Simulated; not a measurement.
# What PBE and r²SCAN cost for Cd4S3

The system is a crystal of composition Cd4S3. A run at the r²SCAN level (7 atoms, 12×12×12 k mesh) needed 2.5 min, on 1 thread of an Arm Neoverse V2. Every run below took under ten minutes.

Cell: 7 atoms, space group R-3m, edges of 11.937 Å, angles of 18.6°, 21.59 Å³ per atom. Single points with forces and stress, run with an electronic-structure code. Settings: a 12×12×12 k mesh; no spin polarisation. Each one ran with 1 thread of an Arm Neoverse V2.

| Method | Basis | Gap (eV) | Pressure (GPa) | Largest force (eV/Å) | Wall time | Notes |
| --- | --- | --- | --- | --- | --- | --- |
| PBE | PAW, 420 eV | none | 0.0 | 0.004 | 5.0 min | also bands on a path, DOS, Bader charges, populations and fields on a grid |
| r²SCAN | PAW, 500 eV | 0.07 | −1.8 | 0.038 | 2.5 min |  |

No cost ratio is given, since the runs differ in settings.

The r²SCAN run was launched with `dft run input.yaml --threads 1 --pin off --max-ram 2560MiB --backend cpu --events-out ev --progress --plain --runs-dir out`.

Each time is the wall time of a single run on a host shared with other jobs, which makes it rough. The times of the program are those of a development build of December 2026. Gaps are read on the k mesh, which can miss the band edges. Results belong to these settings; their convergence is not shown here.
